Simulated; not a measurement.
# How long does CCSD(T) take for C3H6AlBr?

C3H6AlBr (SMILES CC(Br)=[CH][AlH2]) has 11 atoms, and is taken here as neutral and with spin multiplicity 1. A run at the CCSD(T)/def2-TZVPP level (267 basis functions) took 4.7 min, on 4 threads of an Arm Neoverse V1.

Neighbour distances include: C–Br 1.92 Å, Al–C 1.94 Å, C–C 1.33 to 1.49 Å, Al–H 1.58 to 1.59 Å. Single points, computed with an electronic-structure code. Each run used 4 threads of an Arm Neoverse V1.

| Method | Basis | Energy (hartree) | Correlation energy (hartree) | HOMO–LUMO gap (eV) | Dipole (D) | Wall time | Notes |
| --- | --- | --- | --- | --- | --- | --- | --- |
| PBE-D4 | def2-TZVPP (267 functions) | −2933.85417 | – | 3.66 | 1.03 | 3.1 s | also forces |
| r²SCAN-D4 | def2-TZVPP (267 functions) | −2934.42048 | – | 4.11 | 1.14 | 6.5 s | also forces |
| PBE0-D4 | def2-TZVPP (267 functions) | −2933.98123 | – | 5.51 | – | 4.1 s |  |
| ωB97M-V | def2-TZVPP (267 functions) | −2934.30993 | – | 9.32 | 1.17 | 17 s | also forces |
| ωB97X-V | def2-TZVPP (267 functions) | −2934.22410 | – | 9.65 | – | 11 s |  |
| B2PLYP | def2-TZVPP (267 functions) | −2933.92322 | – | – | – | 8.0 s | 17 frozen orbitals |
| MP2 | def2-QZVPP (510 functions) | −2932.72300 | −1.20974 | – | – | 34 s | 17 frozen orbitals |
| CCSD(T) | def2-TZVPP (267 functions) | −2932.38477 | −0.93312 | – | – | 4.7 min | 17 frozen orbitals |

At the same numerical settings on the same kind of machine, r²SCAN-D4/def2-TZVPP took about 2.1 times as long as PBE-D4/def2-TZVPP, and ωB97M-V/def2-TZVPP about 5.3 times. No ratio to PBE-D4/def2-TZVPP is drawn for the other higher levels, since the runs differ in settings.

The CCSD(T)/def2-TZVPP run was launched with `dft run in.yaml --threads 4 --pin off --events-out ev --progress --plain --max-ram 10444MiB`.

Times are wall-clock times, each measured once on a host shared with other jobs, which makes it rough. The program was a development build of December 2026, and later builds may differ in speed. Unless noted, its times include a search for a lower state from other starts. Results belong to these settings; their convergence is not shown here.
